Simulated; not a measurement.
# The cost of calculations on AlSiNHF2

AlSiNHF2 (SMILES [F][AlH][N][Si]F) has 6 atoms, and is taken here as neutral and with spin multiplicity 2. A run at the r²SCAN-D4/def2-SVP level (83 basis functions) needed 2.6 s, on 2 threads of an Arm Neoverse V1. Every run below took under ten seconds.

Neighbour distances include: Si–F 1.62 Å, Al–F 1.65 Å, Si–N 1.62 Å, Al–N 1.78 Å. Single points, run with an electronic-structure code. Settings: unrestricted. Each one ran with 2 threads of an Arm Neoverse V1.

| Method | Basis | Energy (hartree) | Wall time | Notes |
| --- | --- | --- | --- | --- |
| r²SCAN-D4 | def2-SVP (83 functions) | −786.52886 | 2.6 s | no search from other starts |
| HF | STO-3G (34 functions) | −775.03083 | 0.40 s |  |

No cost ratio is given, since the runs differ in settings.

The r²SCAN-D4/def2-SVP run was launched with `dft run input.yaml --threads 2 --pin off --max-ram 4350MiB --events-out events.jsonl --progress --plain --runs-dir runs`.

Each time is the wall time of a single run on a shared host, where other jobs can slow it. The program was a development build of December 2026, and later builds may differ in speed. Unless noted, its times include a search for a lower state from other starts. The results hold for the settings shown, and need not be converged.
